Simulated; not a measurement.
# What PBE and RPA@PBE cost for Fe2O2

Fe2O2 has 4 atoms, and is taken here with a charge of +1 and with spin multiplicity 2. A run at the RPA@PBE/def2-TZVP level (152 basis functions) needed 2.2 s, on 4 threads of an AMD EPYC 9R45 (Zen 5), building on an earlier run. Every run below took under a minute.

Neighbour distances: Fe–Fe 2.56 Å, Fe–O 1.69 to 1.89 Å. Single points, run with an electronic-structure code. Settings: def2-TZVP (152 functions); unrestricted; no search from other starts; started from an earlier run. Each run used 4 threads of an AMD EPYC 9R45 (Zen 5).

| Method | Energy (hartree) | Correlation energy (hartree) | Wall time | Notes |
| --- | --- | --- | --- | --- |
| PBE-D4 | −2677.10352 | – | 1.8 s |  |
| r²SCAN-D4 | −2677.60761 | – | 5.5 s | also forces |
| HF | −2674.39603 | – | 3.3 s |  |
| LC-ωPBE | −2677.19021 | – | 4.1 s |  |
| PBE0-D4 | −2677.07978 | – | 4.8 s |  |
| ωB97M-V | −2677.49173 | – | 18 s |  |
| B2PLYP | −2677.17430 | – | 4.9 s | 12 frozen orbitals |
| MP2 | −2675.69234 | −1.29632 | 3.5 s | 12 frozen orbitals |
| RPA@PBE | −2676.25723 | −2.19299 | 2.2 s | 12 frozen orbitals |

No ratio to PBE-D4 is drawn for the higher levels, because of different settings or a start from an earlier run. ⟨S²⟩ of the unrestricted determinant reaches 4.59, against 0.75 for a pure spin state.

The RPA@PBE run was launched with `dft run in.yaml --threads 4 --pin off --events-out ev --progress --plain --max-ram 3916MiB`.

Each time is the wall time of a single run on a shared host, where other jobs can slow it. The times of the program are those of a development build of December 2026. Results belong to these settings; their convergence is not shown here.
